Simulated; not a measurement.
# B2H2F4 at 3 levels of theory: results, times and hardware

B2H2F4 has 8 atoms, and is taken here with a charge of −1 and with spin multiplicity 2. A run at the PBE0-D4/def2-TZVPD level (252 basis functions) took 7.5 s, on 4 threads of an Arm Neoverse V2, building on an earlier run. Every run below took under ten seconds.

Neighbour distances: B–F 1.33 Å, B–B 1.80 Å, B–H 1.36 Å. Single points, computed with an electronic-structure code. Settings: def2-TZVPD (252 functions); unrestricted; no search from other starts; started from an earlier run. Each one ran with 4 threads of an Arm Neoverse V2.
- PBE-D4: 4.7 s; energy −450.21653 hartree
- r²SCAN-D4: 9.5 s; energy −450.47722 hartree
- PBE0-D4: 7.5 s; energy −450.22215 hartree

No ratio to PBE-D4 is drawn for r²SCAN-D4 or PBE0-D4, because of a start from an earlier run. The highest filled level lies above zero in at least one run, where the extra charge is then held only by the finite basis.

The PBE0-D4 run was launched with `dft run in.yaml --threads 4 --pin off --events-out ev --progress --plain --max-ram 3916MiB`.

Each time is the wall time of a single run on a shared host, where other jobs can slow it. The times of the program are those of a development build of December 2026. The results hold for the settings shown, and need not be converged.
